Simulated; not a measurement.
# What PBEsol and HSE06 cost for TiSi64

The system is a supercell of composition TiSi64 with a charge of +3 per cell. A run at the HSE06 level (65 atoms, 1×1×1 shifted k mesh) finished in 23 s, on one NVIDIA GB200 GPU and 8 threads of an Arm Neoverse V2. Every run below took under a minute.

Cell: 65 atoms, edges of 10.866 Å, angles of 90°, 19.74 Å³ per atom. Single point with forces, populations and analysis of states, computed with an electronic-structure code. Settings: plane waves to 420 eV with PAW; a 1×1×1 shifted k mesh; spin-polarised; symmetry off. HSE06 took 23 s on one NVIDIA GB200 GPU and 8 threads of an Arm Neoverse V2. Result: largest force 0.155 eV/Å.

At one k point in this cell, the results of HSE06 may be off.

Starting cell: 65 atoms, edges of 10.866 Å, angles of 90°, 19.74 Å³ per atom. Its atoms' positions may differ from those above. Relaxation of the atoms, computed with an electronic-structure code. Further output: populations. Settings: plane waves to 420 eV with PAW; a 1×1×1 shifted k mesh; spin-polarised; symmetry off. PBEsol took 5.4 s on one NVIDIA GB200 GPU and 8 threads of an Arm Neoverse V2. Result: gap 0.36 eV, net moment 1.00 μB.

The HSE06 run was launched with `dft run in.yaml --threads 8 --pin off --max-ram 118750MiB --runs-dir r --events-out ev --progress --plain --backend cuda --devices 0, --max-vram 170GiB`.

Times are wall-clock times, each measured once on a host shared with other jobs, which makes it rough. Other jobs may have used the GPU too. The program was a development build of December 2026, and later builds may differ in speed. With spin, its times can include a search for a lower state. Gaps lie between the cell's highest filled and lowest empty level on the k mesh. The results hold for the settings shown, and need not be converged.
